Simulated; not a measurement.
# Timings for AlBSiH5F: r²SCAN, CCSD(T) and more

AlBSiH5F (SMILES B[SiH2][AlH][F]) has 9 atoms, and is taken here as neutral and with spin multiplicity 1. A run at the CCSD(T)/def2-SVP level (89 basis functions) took 3.3 s, on 1 thread of an Intel Xeon 6975P-C (Granite Rapids).

Neighbour distances include: Al–Si 2.47 Å, Al–F 1.66 Å, B–Si 1.99 Å, Si–H 1.49 Å. Single points, computed with an electronic-structure code. Each one ran with 1 thread of an Intel Xeon 6975P-C (Granite Rapids).
- MP2 (def2-TZVPP, 216 functions; 12 frozen orbitals): 4.5 s; energy −658.54450 hartree, correlation energy −0.55258 hartree
- CCSD(T) (def2-SVP, 89 functions; 12 frozen orbitals): 3.3 s; energy −658.13827 hartree, correlation energy −0.49148 hartree

No cost ratio is given, since the runs differ in settings.

Another geometry was used too. Neighbour distances include: Al–Si 2.44 Å, Al–F 1.65 Å, B–Si 1.94 Å, Si–H 1.49 Å. Single point, run with an electronic-structure code. Settings: def2-SVP (89 functions); no search from other starts. r²SCAN-D4 took 1.2 s on 1 thread of an Intel Xeon 6975P-C (Granite Rapids). Result: energy −659.25225 hartree, HOMO–LUMO gap 3.70 eV.

The CCSD(T)/def2-SVP run was launched with `dft run input.yaml --threads 1 --pin off --max-ram 2610MiB --events-out events.jsonl --progress --plain --runs-dir runs`.

Each time is the wall time of a single run on a shared host, where other jobs can slow it. The times of the program are those of a development build of December 2026. Unless noted, its times include a search for a lower state from other starts. Results belong to these settings; their convergence is not shown here.
